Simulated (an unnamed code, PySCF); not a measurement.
# What PBE and CCSD(T) cost for HfN3H7O

HfN3H7O (SMILES [NH2][Hf]([NH2])([NH2])[OH]) has 12 atoms, and is taken here as neutral and with spin multiplicity 1. A run at the CCSD(T)/def2-TZVPP level (278 basis functions) took 7.6 min in the unnamed code, on 4 threads of an Arm Neoverse V2.

Neighbour distances: Hf–O 1.94 Å, Hf–N 2.05 Å, O–H 0.95 Å, N–H 1.01 Å. Single points, computed with the unnamed code. Settings: core potential. Each run used 4 threads of an Arm Neoverse V2.

| Method | Basis | Energy (hartree) | Correlation energy (hartree) | HOMO–LUMO gap (eV) | Dipole (D) | Wall time | Notes |
| --- | --- | --- | --- | --- | --- | --- | --- |
| BLYP-D4 | def2-TZVPP (278 functions) | −291.95122 | – | 4.62 | – | 2.5 s |  |
| revPBE-D4 | def2-TZVPP (278 functions) | −292.01200 | – | 4.76 | – | 2.5 s |  |
| B97M-V | def2-TZVPP (278 functions) | −291.97545 | – | 5.14 | – | 12 s |  |
| r²SCAN-D4 | def2-TZVPP (278 functions) | −291.91858 | – | 5.61 | 0.58 | 6.0 s | also forces |
| HSE06-D4 | def2-TZVPP (278 functions) | −291.72463 | – | 6.08 | – | 3.6 s |  |
| LC-ωPBE | def2-TZVPP (278 functions) | −291.89983 | – | 11.50 | – | 3.0 s |  |
| PBE0-D4 | def2-TZVPP (278 functions) | −291.73847 | – | 6.83 | – | 3.1 s |  |
| PBE-QIDH | def2-TZVPP (278 functions) | −291.62247 | – | – | – | 6.5 s | 4 frozen orbitals |
| MP2 | def2-QZVPP | −291.42857 | −1.33967 | – | – | 23 s | 4 frozen orbitals |
| RPA@PBE | def2-TZVPP (278 functions) | −291.88988 | −1.88436 | – | – | 8.5 s | 4 frozen orbitals |
| CCSD(T) | def2-TZVPP (278 functions) | −291.36570 | −1.28995 | – | – | 7.6 min | 4 frozen orbitals |

At the same numerical settings on the same kind of machine, PBE-QIDH/def2-TZVPP took about 2.7 times as long as BLYP-D4/def2-TZVPP, RPA@PBE/def2-TZVPP about 3.5 times and CCSD(T)/def2-TZVPP about 190 times. No ratio to BLYP-D4/def2-TZVPP is drawn for r²SCAN-D4/def2-TZVPP or MP2/def2-QZVPP, since the runs differ in settings.

Another geometry was used too. Neighbour distances: Hf–O 1.93 Å, Hf–N 2.05 Å, O–H 0.95 Å, N–H 1.01 Å. Single points, run with PySCF 2.14.0. Settings: density fitting; core potential. Each run used 2 threads of an Arm Neoverse V1.

| Method | Basis | Energy (hartree) | Correlation energy (hartree) | HOMO–LUMO gap (eV) | Dipole (D) | Notes |
| --- | --- | --- | --- | --- | --- | --- |
| PBE-D4 | def2-TZVPP (278 functions) | −291.76635 | – | 4.77 | 0.52 |  |
| r²SCAN-D4 | def2-TZVPP (278 functions) | −291.91869 | – | 5.63 | 0.55 |  |
| PBE0-D4 | def2-TZVPP (278 functions) | −291.73850 | – | 6.84 | 0.55 |  |
| B2PLYP | def2-TZVPP (278 functions) | −291.74267 | – | – | – | 4 frozen orbitals |
| MP2 | def2-TZVPP (278 functions) | −291.29933 | −1.22355 | – | – | 4 frozen orbitals |
| CCSD(T) | def2-SVP (123 functions) | −290.75407 | −0.99875 | – | – | 4 frozen orbitals |

Another geometry was used too. Neighbour distances: Hf–O 1.94 Å, Hf–N 2.05 Å, O–H 0.95 Å, N–H 1.02 Å. Single points, computed with the unnamed code. Settings: core potential.

| Method | Basis | Energy (hartree) | Dipole (D) | Wall time | Hardware | Notes |
| --- | --- | --- | --- | --- | --- | --- |
| PBE-D4 | def2-TZVPP (278 functions) | −291.76665 | 0.49 | 0.89 s | 8 threads, AMD EPYC 9R45 (Zen 5) | also forces |
| CCSD(T) | def2-QZVPP | −291.49236 | – | 91 s | 1 × NVIDIA H100 + 2 threads, AMD EPYC 7R13 (Zen 3) |  |

No ratio is drawn from the two times, since the runs differ in hardware and settings.

The CCSD(T)/def2-TZVPP run was launched with `dft run in.yaml --threads 4 --pin off --events-out ev --progress --plain --max-ram 11315MiB`.

Each time is the wall time of a single run on a shared host, where other jobs can slow it. Other jobs may have used the GPU too. The times of the unnamed code are those of a development build of December 2026. Unless noted, its times include a search for a lower state from other starts. Results belong to these settings; their convergence is not shown here.
